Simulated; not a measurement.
# C3H11NO3Ti at 2 levels of theory: results, times and hardware

C3H11NO3Ti has 19 atoms, and is taken here with a charge of −1 and with spin multiplicity 2. A run at the B3LYP5/aug-pcseg-2 level (656 basis functions) took 23 s, on one NVIDIA H100 GPU and 4 threads of an AMD EPYC 7R13 (Zen 3). Every run below took under a minute.

Neighbour distances include: Ti–O 1.81 Å, Ti–N 1.88 Å, C–N 1.45 Å, C–C 1.52 Å. Single points, run with an electronic-structure code. Settings: unrestricted. Each one ran with one NVIDIA H100 GPU and 4 threads of an AMD EPYC 7R13 (Zen 3).
- B3LYP5 (aug-pcseg-2, 656 functions): 23 s; energy −1250.94751 hartree
- revPBE0 (cc-pVTZ, 432 functions; also forces): 17 s; energy −1250.87612 hartree

No cost ratio is given, since the runs differ in settings.

The B3LYP5/aug-pcseg-2 run was launched with `dft run in.yaml --threads 4 --pin off --events-out ev --progress --plain --max-ram 41984MiB --backend cuda --devices 0, --max-vram 37GiB`.

Times are wall-clock times, each measured once on a host shared with other jobs, which makes it rough. Other jobs may have used the GPU too. The times of the program are those of a development build of December 2026. Unless noted, its times include a search for a lower state from other starts. The results hold for the settings shown, and need not be converged.
